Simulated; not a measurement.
# The cost of calculations on C2H6BO

C2H6BO has 10 atoms, and is taken here with a charge of +1 and with spin multiplicity 1. A run at the B3LYP-D4/def2-TZVPP level (208 basis functions) took 2.7 s, on 2 threads of an Arm Neoverse V2.

Neighbour distances include: C–O 1.31 Å, B–O 1.53 Å, B–C 1.45 Å, O–H 0.98 Å. Single points, computed with an electronic-structure code. Settings: def2-TZVPP (208 functions). Hardware for each run: 2 threads of an Arm Neoverse V2.
- PBE-D4: 4.4 s; energy −179.33264 hartree
- r²SCAN-D4: 8.5 s; energy −179.45067 hartree
- B3LYP-D4: 2.7 s; energy −179.57142 hartree
- PBE0-D4: 3.0 s; energy −179.33200 hartree, HOMO–LUMO gap 2.27 eV
- ωB97M-V: 9.0 s; energy −179.44799 hartree

At the same numerical settings on the same kind of machine, r²SCAN-D4 took about 2.0 times as long as PBE-D4, and ωB97M-V about 2.1 times.

The B3LYP-D4 run was launched with `dft run in.yaml --threads 2 --pin off --events-out ev --progress --plain --max-ram 4352MiB`.

Times are wall-clock times, each measured once on a shared host, where other jobs can slow it. The program was a development build of December 2026, and later builds may differ in speed. Unless noted, its times include a search for a lower state from other starts. The results hold for the settings shown, and need not be converged.
